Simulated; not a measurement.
What PBE and PBE0 cost for PtCu2

PtCu2 has 3 atoms, and is taken here with a charge of +1 and with spin multiplicity 2. A run at the PBE0-D4/def2-TZVP level (130 basis functions) finished in 8.0 s, on 4 threads of an Arm Neoverse V2, building on an earlier run. Every run below took under a minute.

Neighbour distances: Pt–Cu 2.35 Å, Cu–Cu 2.41 Å. Single points, computed with an electronic-structure code. Settings: def2-TZVP (130 functions); unrestricted; no search from other starts; core potential; started from an earlier run. Each run used 4 threads of an Arm Neoverse V2.

Method     Energy (hartree)  Wall time
PBE-D4     −3399.71339       11 s
r²SCAN-D4  −3400.17088       20 s
PBE0-D4    −3399.65078       8.0 s

No ratio to PBE-D4 is drawn for r²SCAN-D4 or PBE0-D4, because of a start from an earlier run.

The PBE0-D4 run was launched with:
    dft run in.yaml --threads 4 --pin off --events-out ev --progress --plain --max-ram 3916MiB

Times are wall-clock times, each measured once on a host shared with other jobs, which makes it rough. The times of the program are those of a development build of December 2026. The results hold for the settings shown, and need not be converged.
